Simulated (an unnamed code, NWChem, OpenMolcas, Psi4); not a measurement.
InNH2Cl: results and run times by method

InNH2Cl (SMILES [NH2][In][Cl]) has 5 atoms, and is taken here as neutral and with spin multiplicity 2. A run at the CCSD(T)/def2-SVP level (68 basis functions) took 32 s in the unnamed code, on 1 thread of an Arm Neoverse V1.

Neighbour distances: In–Cl 2.37 Å, In–N 2.07 Å, N–H 1.01 to 1.02 Å. Single points, computed with the unnamed code. Settings: def2-SVP (68 functions); unrestricted; core potential. Each one ran with 1 thread of an Arm Neoverse V1.

Method     Energy (hartree)  Correlation energy (hartree)  Wall time  Notes
SVWN5      −703.87564        –                             4.5 s
revPBE     −706.08164        –                             8.1 s
r²SCAN     −706.14422        –                             19 s
HF         −704.17456        –                             2.9 s
CAM-B3LYP  −706.09118        –                             12 s
HSE06      −705.90388        –                             11 s
ωB97M-V    −706.02993        –                             98 s
B2PLYP     −705.64948        –                             13 s       10 frozen orbitals
MP2        −704.54764        −0.37308                      2.8 s      10 frozen orbitals
RPA@PBE0   −704.70775        −0.55553                      16 s       10 frozen orbitals
CCSD(T)    −704.58716        −0.41259                      32 s       10 frozen orbitals

No ratio to SVWN5 is drawn for the higher levels, because of different settings or searches for a lower state. MP2 gives 90 % of the correlation energy of CCSD(T).

The geometry is the same as above. Single points, computed with Psi4 1.11. Settings: def2-SVP (68 functions); unrestricted; core potential. Each one ran with 1 thread of an Intel Xeon at 2.5 GHz (Skylake/Cascade Lake).

Method   Energy (hartree)  Correlation energy (hartree)  Dipole (D)  Notes
revPBE   −706.08164        –                             3.17
TPSS     −706.08362        –                             3.28
HF       −704.17456        –                             3.69        also forces
ωB97M-V  −706.02996        –                             3.27
B2PLYP   −705.64949        –                             –           10 frozen orbitals; density fitting for correlation
MP2      −704.54764        −0.37308                      –           10 frozen orbitals
MP3      −704.56833        −0.39377                      –           10 frozen orbitals
CCSD(T)  −704.58716        −0.41259                      –           10 frozen orbitals

MP2 gives 90 % of the correlation energy of CCSD(T).

The geometry is the same as above. Single points, run with OpenMolcas 26.06. Settings: def2-SVP (68 functions); core potential. Hardware for each run: 1 thread of an Arm Neoverse V1.

Method   Energy (hartree)  Dipole (D)  Notes
PBE      −705.87723        3.14        unrestricted; also forces
r²SCAN   −706.14411        3.37        unrestricted
HF       −704.17456        3.69        unrestricted; also forces
PBE0     −705.91545        3.36        unrestricted; also forces
CCSD(T)  −704.58712        –           10 frozen orbitals; restricted open-shell

At the same numerical settings on the same kind of machine, PBE0 took about as long as PBE. No ratio to PBE is drawn for r²SCAN or CCSD(T), since the runs differ in settings.

The geometry is the same as above. Single points with forces, run with NWChem 7.3.0. Settings: def2-SVP (68 functions); unrestricted; core potential. Each run used 1 thread of an Intel Xeon at 2.3 GHz.

Method  Energy (hartree)  Correlation energy (hartree)  Dipole (D)  Notes
PBE     −705.87723        –                             3.14
HF      −704.17456        –                             3.69
PBE0    −705.91545        –                             3.36
MP2     −704.54764        −0.37308                      –           10 frozen orbitals

With matching settings and hardware, PBE0 took about as long as PBE. No ratio to PBE is drawn for MP2, since the runs differ in settings.

The CCSD(T) (unnamed code) run was launched with:
    dft run in.yaml --threads 1 --pin off --max-ram 3480MiB --events-out events.jsonl --progress --plain --runs-dir runs

Each time is the wall time of a single run on a shared host, where other jobs can slow it. The times of the unnamed code are those of a development build of December 2026. Unless noted, its times include a search for a lower state from other starts. Results belong to these settings; their convergence is not shown here.
